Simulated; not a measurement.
# Timings for SnSi3H9F: HF and r²SCAN

SnSi3H9F (SMILES F[SiH]([SiH3])[SnH2][SiH3]) has 14 atoms, and is taken here as neutral and with spin multiplicity 1. A run at the r²SCAN-D4/def2-SVP level (139 basis functions) finished in 3.6 s, on 2 threads of an Arm Neoverse V1.

Neighbour distances include: Sn–Si 2.54 to 2.56 Å, Si–Si 2.31 Å, Si–F 1.62 Å, Sn–H 1.70 Å. Single points, computed with an electronic-structure code. Each run used 2 threads of an Arm Neoverse V1.
- r²SCAN-D4 (def2-SVP, 139 functions; no search from other starts; core potential): 3.6 s; energy −1187.65134 hartree, HOMO–LUMO gap 4.90 eV
- HF (STO-3G, 68 functions): 0.70 s; energy −6923.46095 hartree

No ratio is drawn from the two times, since the runs differ in settings.

The r²SCAN-D4/def2-SVP run was launched with `dft run input.yaml --threads 2 --pin off --max-ram 6090MiB --events-out events.jsonl --progress --plain --runs-dir runs`.

Times are wall-clock times, each measured once on a shared host, where other jobs can slow it. The program was a development build of December 2026, and later builds may differ in speed. Unless noted, its times include a search for a lower state from other starts. The results hold for the settings shown, and need not be converged.
